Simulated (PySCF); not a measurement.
# How long does PBE0 take for C5H10N3?

C5H10N3 (SMILES Cc1nn(C)cc1[NH3+]) has 18 atoms, and is taken here with a charge of +1 and with spin multiplicity 1. An NMR calculation at the PBE0/pcSseg-1 level (186 basis functions) finished in 17 s in PySCF, on 1 thread of an Intel Xeon 6975P-C (Granite Rapids). Every run below took under a minute.

Neighbour distances include: N–N 1.33 Å, C–N 1.32 to 1.45 Å, C–C 1.39 to 1.49 Å, N–H 1.03 Å. NMR calculations, run with PySCF 2.14.0 (with in-house routines). Settings: pcSseg-1 (186 functions); density fitting. Each run used 1 thread of an Intel Xeon 6975P-C (Granite Rapids).
- KT2: 26 s; mean C shielding 102.1 ppm, mean H shielding 26.65 ppm, HOMO–LUMO gap 4.59 eV
- PBE0 (also field gradients): 17 s; mean C shielding 98.0 ppm, mean H shielding 26.72 ppm, HOMO–LUMO gap 6.67 eV

No ratio is drawn from the two times, since the runs differ in settings.

Each time is the wall time of a single run on a host shared with other jobs, which makes it rough. The results hold for the settings shown, and need not be converged.
